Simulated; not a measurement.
# C2H7O3: results and run times by method

C2H7O3 (SMILES OCC(O)[OH2+]) has 12 atoms, and is taken here with a charge of +1 and with spin multiplicity 3, which need not be its ground state. A run at the PBE0/def2-TZVPD level (257 basis functions) took 16 s, on 2 threads of an Arm Neoverse V1.

Neighbour distances: C–O 1.33 to 1.57 Å, C–C 1.52 Å, O–H 0.97 to 1.02 Å, C–H 1.10 Å. Single point, run with an electronic-structure code. Settings: def2-TZVPD (257 functions); unrestricted. PBE0 took 16 s on 2 threads of an Arm Neoverse V1. Result: energy −305.32422 hartree.

Another geometry was used too. Neighbour distances: C–O 1.34 to 1.54 Å, C–C 1.53 Å, O–H 0.96 to 1.01 Å, C–H 1.09 Å. Single point, run with an electronic-structure code. Settings: def2-SVP (105 functions); unrestricted; no search from other starts. r²SCAN-D4 took 3.6 s on 2 threads of an Arm Neoverse V1. Result: energy −305.13688 hartree.

The PBE0/def2-TZVPD run was launched with `dft run input.yaml --threads 2 --pin off --max-ram 4350MiB --events-out events.jsonl --progress --plain --runs-dir runs`.

Each time is the wall time of a single run on a shared host, where other jobs can slow it. The program was a development build of December 2026, and later builds may differ in speed. Unless noted, its times include a search for a lower state from other starts. The results hold for the settings shown, and need not be converged.
